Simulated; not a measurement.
C2H5FGeSi at 3 levels of theory: results, times and hardware

C2H5FGeSi (SMILES C#[C][GeH]([F])[SiH3]) has 10 atoms, and is taken here as neutral and with spin multiplicity 1. A run at the CCSD(T)/def2-SVP level (117 basis functions) took 11 s, on 2 threads of an Intel Xeon 6975P-C (Granite Rapids). Every run below took under a minute.

Neighbour distances include: Ge–Si 2.38 Å, Ge–F 1.75 Å, Ge–C 1.90 Å, C–C 1.22 Å. Single points, run with an electronic-structure code. Hardware for each run: 2 threads of an Intel Xeon 6975P-C (Granite Rapids).

Method   Basis                       Energy (hartree)  Correlation energy (hartree)  Wall time  Notes
MP2      def2-TZVPP (253 functions)  −2543.37698       −0.92879                      5.4 s      17 frozen orbitals
CCSD(T)  def2-SVP (117 functions)    −2542.68453       −0.82291                      11 s       17 frozen orbitals

No ratio is drawn from the two times, since the runs differ in settings.

Another geometry was used too. Neighbour distances include: Ge–Si 2.36 Å, Ge–F 1.78 Å, Ge–C 1.92 Å, C–C 1.20 Å. Single point, run with an electronic-structure code. Settings: def2-SVP (117 functions); no search from other starts. r²SCAN-D4 took 1.3 s on 2 threads of an Intel Xeon 6975P-C (Granite Rapids). Result: energy −2544.90041 hartree, HOMO–LUMO gap 5.55 eV.

The CCSD(T)/def2-SVP run was launched with:
    dft run input.yaml --threads 2 --pin off --max-ram 5220MiB --events-out events.jsonl --progress --plain --runs-dir runs

Times are wall-clock times, each measured once on a host shared with other jobs, which makes it rough. The program was a development build of December 2026, and later builds may differ in speed. Unless noted, its times include a search for a lower state from other starts. Results belong to these settings; their convergence is not shown here.
